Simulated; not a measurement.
How long does CCSD(T) take for CH6AlS?

CH6AlS has 9 atoms, and is taken here with a charge of +1 and with spin multiplicity 1. A run at the CCSD(T)/def2-TZVPP level (199 basis functions) finished in 35 s, on 2 threads of an Arm Neoverse V2. Every run below took under a minute.

Neighbour distances include: Al–S 2.43 Å, Al–C 1.91 Å, S–H 1.35 Å, Al–H 1.56 Å. Single points, computed with an electronic-structure code. Settings: def2-TZVPP (199 functions). Each one ran with 2 threads of an Arm Neoverse V2.

Method     Energy (hartree)  Correlation energy (hartree)  HOMO–LUMO gap (eV)  Wall time  Notes
PBE-D4     −681.75458        –                             –                   2.0 s
r²SCAN-D4  −682.04243        –                             –                   4.2 s
B3LYP-D4   −682.18032        –                             –                   2.5 s
PBE0-D4    −681.82087        –                             7.13                2.5 s
ωB97M-V    −682.04816        –                             –                   8.5 s
CCSD(T)    −681.12293        −0.50074                      –                   35 s       11 frozen orbitals

At the same numerical settings on the same kind of machine, r²SCAN-D4 took about 2.1 times as long as PBE-D4, ωB97M-V about 4.2 times and CCSD(T) about 17 times.

The CCSD(T) run was launched with:
    dft run in.yaml --threads 2 --pin off --events-out ev --progress --plain --max-ram 4352MiB

Times are wall-clock times, each measured once on a shared host, where other jobs can slow it. The program was a development build of December 2026, and later builds may differ in speed. Unless noted, its times include a search for a lower state from other starts. The results hold for the settings shown, and need not be converged.
